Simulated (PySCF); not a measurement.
# How long does PBE0 take for C5H5S2?

C5H5S2 (SMILES Cc1csc([S-])c1) has 12 atoms, and is taken here with a charge of −1 and with spin multiplicity 1. An NMR calculation at the PBE0/pcSseg-1 level (158 basis functions) needed 24 s in PySCF, on 1 thread of an Arm Neoverse V1. Every run below took under five minutes.

Neighbour distances: C–S 1.68 to 1.79 Å, C–C 1.36 to 1.50 Å, C–H 1.07 to 1.09 Å. NMR calculations with field gradients and a triplet excitation, run with PySCF 2.14.0 (with in-house routines). Settings: density fitting. Hardware for each run: 1 thread of an Arm Neoverse V1.

| Method | Basis | Mean C shielding (ppm) | Mean H shielding (ppm) | HOMO–LUMO gap (eV) | Wall time | Notes |
| --- | --- | --- | --- | --- | --- | --- |
| OPBE | Sadlej pVTZ (229 functions) | 89.0 | 28.32 | 1.49 | 66 s |  |
| PBE0 | pcSseg-1 (158 functions) | 71.9 | 28.47 | 4.63 | 24 s | also fields on a grid |

No cost ratio is given, since the runs differ in settings.

Times are wall-clock times, each measured once on a shared host, where other jobs can slow it. Results belong to these settings; their convergence is not shown here.
